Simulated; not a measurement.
# C4H8O2Zn at 2 levels of theory: results, times and hardware

C4H8O2Zn has 15 atoms, and is taken here as neutral and with spin multiplicity 1. A geometry optimisation at the B3LYP/def2-svp level (155 basis functions) needed 2.2 min, on 6 threads of an Arm Neoverse N1. Every run below took under five minutes.

Neighbour distances at the start include: Zn–O 2.14 Å, Zn–C 1.95 to 2.42 Å, C–O 1.27 Å, C–C 1.51 to 1.53 Å. Geometry optimisations, computed with an electronic-structure code.
- PBE (def2-tzvp, 282 functions): 3.6 min on 6 threads of an AMD EPYC (Zen 3); energy −2086.62497 hartree, dipole 0.37 D
- B3LYP (def2-svp, 155 functions): 2.2 min on 6 threads of an Arm Neoverse N1; energy −2086.70629 hartree, dipole 0.48 D

No cost ratio is given, since the runs differ in hardware and settings.

The B3LYP/def2-svp run was launched with `dft run input.yaml --threads 6 --pin off --max-ram 10240MiB --backend cpu --events-out ev --progress --plain --runs-dir out`.

Each time is the wall time of a single run on a shared host, where other jobs can slow it. The times of the program are those of a development build of December 2026. Unless noted, its times include a search for a lower state from other starts. The results hold for the settings shown, and need not be converged.
